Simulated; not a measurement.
# Timings for C4H4ClNO: HF and r²SCAN

C4H4ClNO (SMILES On1cccc1Cl) has 11 atoms, and is taken here as neutral and with spin multiplicity 1. A run at the r²SCAN-D4/def2-SVP level (122 basis functions) needed 4.8 s, on 2 threads of an Intel Xeon at 2.5 GHz (Skylake/Cascade Lake). Every run below took under ten seconds.

Neighbour distances include: C–Cl 1.72 Å, N–O 1.38 Å, C–N 1.35 Å, C–C 1.37 to 1.41 Å. Single points, run with an electronic-structure code. Hardware for each run: 2 threads of an Intel Xeon at 2.5 GHz (Skylake/Cascade Lake).

| Method | Basis | Energy (hartree) | HOMO–LUMO gap (eV) | Wall time | Notes |
| --- | --- | --- | --- | --- | --- |
| r²SCAN-D4 | def2-SVP (122 functions) | −744.38675 | 5.49 | 4.8 s | no search from other starts |
| HF | STO-3G (43 functions) | −734.01822 | – | 0.67 s |  |

No ratio is drawn from the two times, since the runs differ in settings.

The r²SCAN-D4/def2-SVP run was launched with `dft run input.yaml --threads 2 --pin off --max-ram 5220MiB --events-out events.jsonl --progress --plain --runs-dir runs`.

Each time is the wall time of a single run on a host shared with other jobs, which makes it rough. The program was a development build of December 2026, and later builds may differ in speed. Unless noted, its times include a search for a lower state from other starts. The results hold for the settings shown, and need not be converged.
